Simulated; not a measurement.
How long does r²SCAN take for LiSrLaTi3O9?

The system is a crystal of composition LiSrLaTi3O9. A run at the r²SCAN level (15 atoms, 4×4×3 k mesh) took 57 s, on 1 thread of an Intel Xeon Platinum 8488C (Sapphire Rapids). Every run below took under a minute.

Cell: 15 atoms, space group P3m1, edges of 5.530, 5.530 and 6.788 Å, angles of 90°, 90° and 120°, 11.98 Å³ per atom. Single points with forces, stress, populations and field gradients, run with an electronic-structure code. Settings: a 4×4×3 k mesh; no spin polarisation. Each one ran with 1 thread of an Intel Xeon Platinum 8488C (Sapphire Rapids).

Method  Basis        Gap (eV)  Pressure (GPa)  Largest force (eV/Å)  Wall time
PBE     PAW, 420 eV  1.93      −1.0            0.099                 27 s
r²SCAN  PAW, 500 eV  2.30      −4.7            0.094                 57 s

No ratio is drawn from the two times, since the runs differ in settings.

The r²SCAN run was launched with:
    dft run input.yaml --threads 1 --pin off --max-ram 2560MiB --backend cpu --events-out ev --progress --plain --runs-dir out

Each time is the wall time of a single run on a shared host, where other jobs can slow it. The program was a development build of December 2026, and later builds may differ in speed. Gaps are read on the k mesh, which can miss the band edges. Results belong to these settings; their convergence is not shown here.
